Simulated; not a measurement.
# Timings for CH2BO: PBE, CCSD(T) and more

CH2BO (SMILES [CH+]=BO) has 5 atoms, and is taken here with a charge of +1 and with spin multiplicity 1. A run at the CCSD(T)/def2-TZVPP level (121 basis functions) finished in 7.0 s, on 2 threads of an Arm Neoverse V1. Every run below took under ten seconds.

Neighbour distances: B–O 1.26 Å, B–C 1.46 Å, O–H 0.97 Å, C–H 1.09 Å. Single points, computed with an electronic-structure code. Settings: def2-TZVPP (121 functions). Each one ran with 2 threads of an Arm Neoverse V1.

| Method | Energy (hartree) | Correlation energy (hartree) | HOMO–LUMO gap (eV) | Wall time | Notes |
| --- | --- | --- | --- | --- | --- |
| PBE-D4 | −138.82907 | – | – | 1.6 s |  |
| r²SCAN-D4 | −138.92051 | – | – | 2.5 s |  |
| B3LYP-D4 | −139.01442 | – | – | 1.2 s |  |
| PBE0-D4 | −138.83448 | – | 2.53 | 1.2 s |  |
| ωB97M-V | −138.95889 | – | – | 8.5 s |  |
| CCSD(T) | −138.72206 | −0.47042 | – | 7.0 s | 3 frozen orbitals |

On like hardware and at like settings, r²SCAN-D4 took about 1.6 times as long as PBE-D4, ωB97M-V about 5.5 times and CCSD(T) about 4.5 times.

The CCSD(T) run was launched with `dft run in.yaml --threads 2 --pin off --events-out ev --progress --plain --max-ram 4352MiB`.

Times are wall-clock times, each measured once on a shared host, where other jobs can slow it. The program was a development build of December 2026, and later builds may differ in speed. Unless noted, its times include a search for a lower state from other starts. The results hold for the settings shown, and need not be converged.
